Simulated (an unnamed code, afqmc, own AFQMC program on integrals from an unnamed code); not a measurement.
The cost of calculations on CH3Zn

CH3Zn has 5 atoms, and is taken here as neutral and with spin multiplicity 2. A run at the CCSD(T)/def2-QZVPP level (247 basis functions) finished in 11 s in the unnamed code, on one NVIDIA H100 GPU and 1 thread of an AMD EPYC 7R13 (Zen 3).

Neighbour distances: Zn–C 1.92 Å, Zn–H 1.54 Å, C–H 1.10 Å. Single points, computed with the unnamed code. Settings: unrestricted.

Method   Basis                       Energy (hartree)  Correlation energy (hartree)  Wall time  Hardware                                           Notes
PBE      def2-TZVP (97 functions)    −1818.90541       –                             1.9 s      1 thread, AMD EPYC 7R13 (Zen 3)
r²SCAN   def2-TZVP (97 functions)    −1819.19607       –                             4.0 s      1 thread, AMD EPYC 7R13 (Zen 3)
B3LYP    def2-TZVP (97 functions)    −1819.29051       –                             2.3 s      1 thread, AMD EPYC 7R13 (Zen 3)
PBE0     def2-TZVP (97 functions)    −1818.93129       –                             2.0 s      1 thread, AMD EPYC 7R13 (Zen 3)
ωB97M-V  def2-TZVP (97 functions)    −1819.10468       –                             7.5 s      1 thread, AMD EPYC 7R13 (Zen 3)
B2PLYP   def2-TZVP (97 functions)    −1818.88496       –                             3.1 s      1 thread, AMD EPYC 7R13 (Zen 3)                    10 frozen orbitals
CCSD(T)  def2-TZVPP (137 functions)  −1818.01859       −0.65902                      9.5 s      1 × NVIDIA H100 + 1 thread, AMD EPYC 7R13 (Zen 3)  10 frozen orbitals
CCSD(T)  def2-QZVPP (247 functions)  −1818.10586       −0.70308                      11 s       1 × NVIDIA H100 + 1 thread, AMD EPYC 7R13 (Zen 3)  10 frozen orbitals

No ratio to PBE/def2-TZVP is drawn for the higher levels, because of different hardware or settings or searches for a lower state.

The geometry is the same as above. Single point, run with afqmc (an in-house AFQMC program). Settings: def2-TZVP (97 functions); unrestricted; 19 correlated electrons; integrals made beforehand. AFQMC/HF (phaseless, with the HF trial state; statistical error 1.28 millihartree), on one NVIDIA H100 GPU and 2 threads of an AMD EPYC 7R13 (Zen 3). Result: energy −1817.93507 hartree.

Neighbour distances at the start: Zn–C 1.78 Å, Zn–H 0.70 Å, C–H 1.03 to 1.06 Å. Geometry optimisation, computed with the unnamed code. Settings: def2-SVP (60 functions); unrestricted. PBE0 took 17 s on one NVIDIA H100 GPU and 1 thread of an AMD EPYC 7R13 (Zen 3). Result: energy −1818.62762 hartree, dipole 0.39 D.

The CCSD(T)/def2-QZVPP run was launched with:
    dft run in.yaml --threads 1 --pin off --events-out ev --progress --plain --max-ram 24576MiB --backend cuda --devices 0, --max-vram 18GiB

Times are wall-clock times, each measured once on a shared host, where other jobs can slow it. Other jobs may have used the GPU too. The unnamed code was a development build of December 2026, and later builds may differ in speed. Unless noted, its times include a search for a lower state from other starts. The results hold for the settings shown, and need not be converged.
